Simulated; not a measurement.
# How long does CCSD(T) take for C2H10AlN?

C2H10AlN has 14 atoms, and is taken here as neutral and with spin multiplicity 1. A run at the CCSD(T)/def2-TZVPP level (275 basis functions) needed 3.1 min, on 4 threads of an Arm Neoverse V1. Every run below took under five minutes.

Neighbour distances include: Al–N 2.05 Å, C–N 1.47 Å, Al–H 1.61 Å, N–H 1.02 Å. The geometry need not be a minimum. Single points, run with an electronic-structure code. Each one ran with 4 threads of an Arm Neoverse V1.

| Method | Basis | Energy (hartree) | Correlation energy (hartree) | HOMO–LUMO gap (eV) | Wall time | Notes |
| --- | --- | --- | --- | --- | --- | --- |
| BLYP-D4 | def2-TZVPP (275 functions) | −379.40833 | – | – | 2.6 s |  |
| PBE-D4 | def2-TZVPP (275 functions) | −379.14034 | – | – | 2.4 s |  |
| B97M-V | def2-TZVPP (275 functions) | −379.41203 | – | – | 11 s |  |
| r²SCAN-D4 | def2-TZVPP (275 functions) | −379.35560 | – | – | 4.9 s |  |
| HF | STO-3G (34 functions) | −373.37972 | – | – | 0.15 s |  |
| B3LYP-D4 | def2-TZVPP (275 functions) | −379.52029 | – | – | 3.5 s |  |
| PBE0-D4 | def2-TZVPP (275 functions) | −379.18982 | – | 7.49 | 4.0 s |  |
| ωB97M-V | def2-TZVPP (275 functions) | −379.36214 | – | – | 11 s |  |
| PBE-QIDH | def2-TZVPP (275 functions) | −379.08032 | – | – | 8.0 s | 8 frozen orbitals |
| MP2 | def2-QZVPP (541 functions) | −378.72322 | −0.72428 | – | 44 s | 8 frozen orbitals |
| RPA@PBE | def2-TZVPP (275 functions) | −379.13671 | −1.19825 | – | 9.0 s | 8 frozen orbitals |
| CCSD(T) | def2-TZVPP (275 functions) | −378.74683 | −0.76211 | – | 3.1 min | 8 frozen orbitals |

At the same numerical settings on the same kind of machine, PBE-QIDH/def2-TZVPP took about 3.3 times as long as PBE-D4/def2-TZVPP, RPA@PBE/def2-TZVPP about 3.8 times and CCSD(T)/def2-TZVPP about 77 times. No ratio to PBE-D4/def2-TZVPP is drawn for MP2/def2-QZVPP, since the runs differ in settings.

The CCSD(T)/def2-TZVPP run was launched with `dft run in.yaml --threads 4 --pin off --events-out ev --progress --plain --max-ram 9574MiB`.

Each time is the wall time of a single run on a shared host, where other jobs can slow it. The times of the program are those of a development build of December 2026. Unless noted, its times include a search for a lower state from other starts. The results hold for the settings shown, and need not be converged.
